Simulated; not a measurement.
# What BLYP and CCSD(T) cost for C2H3FO2

C2H3FO2 (SMILES O=CC(O)F) has 8 atoms, and is taken here as neutral and with spin multiplicity 1. A run at the CCSD(T)/def2-TZVPP level (197 basis functions) needed 1.7 min, on 2 threads of an Arm Neoverse V2. Every run below took under five minutes.

Neighbour distances include: C–F 1.39 Å, C–O 1.20 to 1.35 Å, C–C 1.53 Å, O–H 0.97 Å. Single points, run with an electronic-structure code. Each one ran with 2 threads of an Arm Neoverse V2.

| Method | Basis | Energy (hartree) | Correlation energy (hartree) | HOMO–LUMO gap (eV) | Dipole (D) | Wall time | Notes |
| --- | --- | --- | --- | --- | --- | --- | --- |
| BLYP-D4 | def2-TZVPP (197 functions) | −328.38539 | – | 3.88 | – | 2.0 s |  |
| revPBE-D4 | def2-TZVPP (197 functions) | −328.34597 | – | 3.85 | – | 2.0 s |  |
| B97M-V | def2-TZVPP (197 functions) | −328.34828 | – | 4.64 | – | 8.5 s |  |
| r²SCAN-D4 | def2-TZVPP (197 functions) | −328.27272 | – | 4.35 | 1.68 | 4.5 s | also forces |
| CAM-B3LYP-D4 | def2-TZVPP (197 functions) | −328.32671 | – | 9.38 | – | 3.1 s |  |
| HSE06-D4 | def2-TZVPP (197 functions) | −328.07326 | – | 5.84 | – | 2.8 s |  |
| PBE0-D4 | def2-TZVPP (197 functions) | −328.08827 | – | 6.64 | – | 2.7 s |  |
| B2PLYP | def2-TZVPP (197 functions) | −328.21624 | – | – | – | 4.9 s | 5 frozen orbitals |
| MP2 | def2-QZVPP (375 functions) | −327.90386 | −1.11816 | – | – | 17 s | 5 frozen orbitals |
| RPA@PBE | def2-TZVPP (197 functions) | −328.29724 | −1.58805 | – | – | 4.6 s | 5 frozen orbitals |
| CCSD(T) | def2-TZVPP (197 functions) | −327.86004 | −1.08891 | – | – | 1.7 min | 5 frozen orbitals |

On like hardware and at like settings, B2PLYP/def2-TZVPP took about 2.5 times as long as BLYP-D4/def2-TZVPP, RPA@PBE/def2-TZVPP about 2.4 times and CCSD(T)/def2-TZVPP about 52 times. No ratio to BLYP-D4/def2-TZVPP is drawn for r²SCAN-D4/def2-TZVPP or MP2/def2-QZVPP, since the runs differ in settings.

The CCSD(T)/def2-TZVPP run was launched with `dft run in.yaml --threads 2 --pin off --events-out ev --progress --plain --max-ram 4352MiB`.

Each time is the wall time of a single run on a host shared with other jobs, which makes it rough. The times of the program are those of a development build of December 2026. Unless noted, its times include a search for a lower state from other starts. The results hold for the settings shown, and need not be converged.
